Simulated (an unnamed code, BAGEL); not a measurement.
# How long does r²SCANh take for C3H4Zn?

C3H4Zn has 8 atoms, and is taken here with a charge of +1 and with spin multiplicity 2. A run at the r²SCANh-D3(BJ)-ATM/x2c-SVPall level (98 basis functions) needed 11 s in the unnamed code, on 1 thread of an Intel Xeon Platinum 8488C (Sapphire Rapids).

Neighbour distances: Zn–C 1.93 Å, C–C 1.30 to 1.31 Å, Zn–H 1.54 Å, C–H 1.08 to 1.09 Å. Single point, computed with the unnamed code. Settings: x2c-SVPall (98 functions); unrestricted; scalar-relativistic. r²SCANh-D3(BJ)-ATM took 11 s on 1 thread of an Intel Xeon Platinum 8488C (Sapphire Rapids). Result: energy −1911.75201 hartree.

The geometry is the same as above. Single point, run with BAGEL 1.2.2. Settings: def2-SVP (93 functions); unrestricted; density fitting with qzvpp-jkfit. HF took 7.5 s on 1 thread of an Intel Xeon Platinum 8581C (Emerald Rapids). Result: energy −1893.03176 hartree.

The r²SCANh-D3(BJ)-ATM/x2c-SVPall run was launched with `dft run run.yaml --threads 1 --pin off --max-ram 2610MiB --events-out events.jsonl --progress --plain --runs-dir runs`.

Each time is the wall time of a single run on a shared host, where other jobs can slow it. The unnamed code was a development build of December 2026, and later builds may differ in speed. Unless noted, its times include a search for a lower state from other starts. Results belong to these settings; their convergence is not shown here.
